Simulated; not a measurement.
# The cost of calculations on C3H6N2OSi

C3H6N2OSi (SMILES On1cnc([SiH3])c1) has 13 atoms, and is taken here as neutral and with spin multiplicity 1. A run at the CCSD(T)/def2-SVP level (132 basis functions) took 27 s, on 2 threads of an Intel Xeon Platinum 8259CL (Cascade Lake). Every run below took under a minute.

Neighbour distances include: Si–C 1.87 Å, N–O 1.37 Å, C–N 1.31 to 1.39 Å, C–C 1.39 Å. Single points, computed with an electronic-structure code. Each one ran with 2 threads of an Intel Xeon Platinum 8259CL (Cascade Lake).
- MP2 (def2-TZVPP, 312 functions; 11 frozen orbitals): 14 s; energy −591.07211 hartree, correlation energy −1.23752 hartree
- CCSD(T) (def2-SVP, 132 functions; 11 frozen orbitals): 27 s; energy −590.47071 hartree, correlation energy −1.08560 hartree

No ratio is drawn from the two times, since the runs differ in settings.

Another geometry was used too. Neighbour distances include: Si–C 1.87 Å, N–O 1.38 Å, C–N 1.30 to 1.37 Å, C–C 1.37 Å. Single point, run with an electronic-structure code. Settings: def2-SVP (132 functions); no search from other starts. r²SCAN-D4 took 2.8 s on 2 threads of an Intel Xeon Platinum 8259CL (Cascade Lake). Result: energy −591.56570 hartree, HOMO–LUMO gap 5.70 eV.

The CCSD(T)/def2-SVP run was launched with `dft run input.yaml --threads 2 --pin off --max-ram 5220MiB --events-out events.jsonl --progress --plain --runs-dir runs`.

Each time is the wall time of a single run on a shared host, where other jobs can slow it. The program was a development build of December 2026, and later builds may differ in speed. Unless noted, its times include a search for a lower state from other starts. Results belong to these settings; their convergence is not shown here.
